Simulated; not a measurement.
# C2H8BGaO: results and run times by method

C2H8BGaO has 13 atoms, and is taken here as neutral and with spin multiplicity 1. A run at the CCSD(T)/def2-TZVPP level (284 basis functions) finished in 4.5 s, on one NVIDIA H100 GPU and 2 threads of an AMD EPYC 7R13 (Zen 3). Every run below took under ten seconds.

Neighbour distances include: Ga–O 2.33 Å, Ga–B 2.10 Å, C–O 1.45 Å, B–C 1.55 to 1.57 Å. Single points, run with an electronic-structure code. Each one ran with one NVIDIA H100 GPU and 2 threads of an AMD EPYC 7R13 (Zen 3).

| Method | Basis | Energy (hartree) | Correlation energy (hartree) | HOMO–LUMO gap (eV) | Dipole (D) | Wall time | Notes |
| --- | --- | --- | --- | --- | --- | --- | --- |
| LDA | def2-TZVPP (284 functions) | −2101.36506 | – | 3.20 | – | 2.3 s |  |
| BLYP-D4 | def2-TZVPP (284 functions) | −2106.00046 | – | 3.36 | – | 2.5 s |  |
| B97M-V | def2-TZVPP (284 functions) | −2105.61797 | – | 3.87 | – | 4.0 s |  |
| r²SCAN-D4 | def2-TZVPP (284 functions) | −2105.87689 | – | 3.85 | 3.44 | 3.0 s | also forces |
| HSE06-D4 | def2-TZVPP (284 functions) | −2105.51625 | – | 4.59 | – | 3.0 s |  |
| PBE0-D4 | def2-TZVPP (284 functions) | −2105.52815 | – | 5.37 | – | 2.5 s |  |
| ωB97X-V | def2-TZVPP (284 functions) | −2105.76216 | – | 9.83 | – | 5.5 s |  |
| B2PLYP | def2-TZVPP (284 functions) | −2105.46839 | – | – | – | 3.3 s | 13 frozen orbitals |
| MP2 | def2-QZVPP (557 functions) | −2104.49222 | −1.21958 | – | – | 3.7 s | 13 frozen orbitals |
| RPA@PBE | def2-TZVPP (284 functions) | −2104.67454 | −1.52305 | – | – | 3.4 s | 13 frozen orbitals |
| CCSD(T) | def2-TZVPP (284 functions) | −2104.22684 | −1.00270 | – | – | 4.5 s | 13 frozen orbitals |

No ratio to LDA/def2-TZVPP is drawn for the higher levels, because of different settings or a GPU on a shared host.

The CCSD(T)/def2-TZVPP run was launched with `dft run in.yaml --threads 2 --pin off --events-out ev --progress --plain --max-ram 22528MiB --backend cuda --devices 0, --max-vram 18GiB`.

Times are wall-clock times, each measured once on a host shared with other jobs, which makes it rough. Other jobs may have used the GPU too. The program was a development build of December 2026, and later builds may differ in speed. Unless noted, its times include a search for a lower state from other starts. The results hold for the settings shown, and need not be converged.
